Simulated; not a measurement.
# What HF and r²SCAN cost for GeSi2NH3

GeSi2NH3 has 7 atoms, and is taken here as neutral and with spin multiplicity 1. A run at the r²SCAN-D4/def2-SVP level (97 basis functions) took 6.0 s, on 1 thread of an Arm Neoverse N1.

Neighbour distances: Ge–Si 2.44 Å, Ge–N 1.78 Å, Si–N 1.61 Å, Si–H 1.47 to 1.48 Å. Single points, run with an electronic-structure code. Hardware for each run: 1 thread of an Arm Neoverse N1.
- r²SCAN-D4 (def2-SVP, 97 functions; no search from other starts): 6.0 s; energy −2711.93410 hartree, HOMO–LUMO gap 1.61 eV
- HF (STO-3G, 44 functions): 0.68 s; energy −2678.39763 hartree

No ratio is drawn from the two times, since the runs differ in settings.

The r²SCAN-D4/def2-SVP run was launched with `dft run input.yaml --threads 1 --pin off --max-ram 2610MiB --events-out events.jsonl --progress --plain --runs-dir runs`.

Times are wall-clock times, each measured once on a shared host, where other jobs can slow it. The times of the program are those of a development build of December 2026. Unless noted, its times include a search for a lower state from other starts. The results hold for the settings shown, and need not be converged.
